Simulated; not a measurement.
# Timings for C2H6AlNS: BLYP, CCSD(T) and more

C2H6AlNS has 11 atoms, and is taken here as neutral and with spin multiplicity 1. A run at the CCSD(T)/def2-TZVPP level (261 basis functions) took 45 s, on 4 threads of an Intel Xeon 6975P-C (Granite Rapids). Every run below took under a minute.

Neighbour distances include: Al–S 2.40 Å, C–S 1.65 Å, Al–C 1.96 Å, C–N 1.45 Å. Single points, computed with an electronic-structure code. Each run used 4 threads of an Intel Xeon 6975P-C (Granite Rapids).

| Method | Basis | Energy (hartree) | Correlation energy (hartree) | HOMO–LUMO gap (eV) | Dipole (D) | Wall time | Notes |
| --- | --- | --- | --- | --- | --- | --- | --- |
| BLYP-D4 | def2-TZVPP (261 functions) | −775.19727 | – | 2.26 | – | 1.6 s |  |
| revPBE-D4 | def2-TZVPP (261 functions) | −775.09739 | – | 2.24 | – | 1.6 s |  |
| B97M-V | def2-TZVPP (261 functions) | −775.07521 | – | 2.73 | – | 4.9 s |  |
| r²SCAN-D4 | def2-TZVPP (261 functions) | −775.10282 | – | 2.56 | 3.53 | 3.2 s | also forces |
| BHLYP-D4 | def2-TZVPP (261 functions) | −775.15917 | – | 6.52 | – | 2.5 s |  |
| HSE06-D4 | def2-TZVPP (261 functions) | −774.80532 | – | 3.55 | – | 2.7 s |  |
| PBE0-D4 | def2-TZVPP (261 functions) | −774.82676 | – | 4.33 | – | 2.3 s |  |
| PBE-QIDH | def2-TZVPP (261 functions) | −774.62373 | – | – | – | 4.4 s | 13 frozen orbitals |
| MP2 | def2-QZVPP (491 functions) | −774.03803 | −0.84917 | – | – | 18 s | 13 frozen orbitals |
| RPA@PBE | def2-TZVPP (261 functions) | −774.43885 | −1.33672 | – | – | 4.4 s | 13 frozen orbitals |
| CCSD(T) | def2-TZVPP (261 functions) | −774.04365 | −0.87930 | – | – | 45 s | 13 frozen orbitals |

On like hardware and at like settings, PBE-QIDH/def2-TZVPP took about 2.8 times as long as BLYP-D4/def2-TZVPP, RPA@PBE/def2-TZVPP about 2.7 times and CCSD(T)/def2-TZVPP about 28 times. No ratio to BLYP-D4/def2-TZVPP is drawn for r²SCAN-D4/def2-TZVPP or MP2/def2-QZVPP, since the runs differ in settings.

The CCSD(T)/def2-TZVPP run was launched with `dft run in.yaml --threads 4 --pin off --events-out ev --progress --plain --max-ram 10444MiB`.

Each time is the wall time of a single run on a shared host, where other jobs can slow it. The program was a development build of December 2026, and later builds may differ in speed. Unless noted, its times include a search for a lower state from other starts. The results hold for the settings shown, and need not be converged.
